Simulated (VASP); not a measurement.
# In2Ge2O3 at 2 levels of theory: results, times and hardware

The system is a crystal of composition In2Ge2O3. A run at the r²SCAN level (7 atoms, 6×6×6 k mesh) needed 17 min in VASP, with 1 MPI rank on an Intel Xeon.

Cell: 7 atoms, space group R-3m, edges of 5.899 Å, angles of 58.7°, 20.12 Å³ per atom. Single points with forces and stress, run with VASP 6.6.1. Settings: a 6×6×6 k mesh; no spin polarisation.

| Method | Basis | Gap (eV) | Pressure (GPa) | Largest force (eV/Å) | Wall time | Hardware | Notes |
| --- | --- | --- | --- | --- | --- | --- | --- |
| PBE | PAW (Ge_d, In_d, O), 600 eV | 0.87 | −0.1 | 0.042 | 3.9 min | 1 MPI rank, AMD EPYC (Zen 5) | also fields on a grid |
| r²SCAN | PAW (Ge_d, In_d, O), 660 eV | 1.13 | −2.9 | 0.483 | 17 min | 1 MPI rank, Intel Xeon |  |

No ratio is drawn from the two times, since the runs differ in hardware and settings. The time of r²SCAN includes a first step with PBE, which took 5.1 min.

Each step of the r²SCAN run was launched with `mpirun -np 1 vasp_std > vasp.out`.

Each time is the wall time of a single run on a host shared with other jobs, which makes it rough. Gaps are read on the k mesh, which can miss the band edges. Results belong to these settings; their convergence is not shown here.
